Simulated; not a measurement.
# The cost of calculations on Zr4IrGe3

The system is a crystal of composition Zr4IrGe3. A run at the r²SCAN level (16 atoms, 8×8×8 k mesh) took 92 s, on 1 thread of an AMD EPYC 9R45 (Zen 5).

Cell: 16 atoms, space group I4/mcm, edges of 8.276 Å, angles of 133°, 133° and 68.7°, 18.63 Å³ per atom. Single points with forces and stress, run with an electronic-structure code. Settings: an 8×8×8 k mesh; no spin polarisation. Hardware for each run: 1 thread of an AMD EPYC 9R45 (Zen 5).
- PBE (plane waves to 420 eV with PAW; also bands on a path, DOS, populations and fields on a grid): 3.0 min; no gap, pressure 0.0 GPa, largest force 0.001 eV/Å
- r²SCAN (plane waves to 500 eV with PAW): 92 s; no gap, pressure −1.5 GPa, largest force 0.030 eV/Å

No ratio is drawn from the two times, since the runs differ in settings.

The r²SCAN run was launched with `dft run input.yaml --threads 1 --pin off --max-ram 2560MiB --backend cpu --events-out ev --progress --plain --runs-dir out`.

Each time is the wall time of a single run on a shared host, where other jobs can slow it. The times of the program are those of a development build of December 2026. Results belong to these settings; their convergence is not shown here.
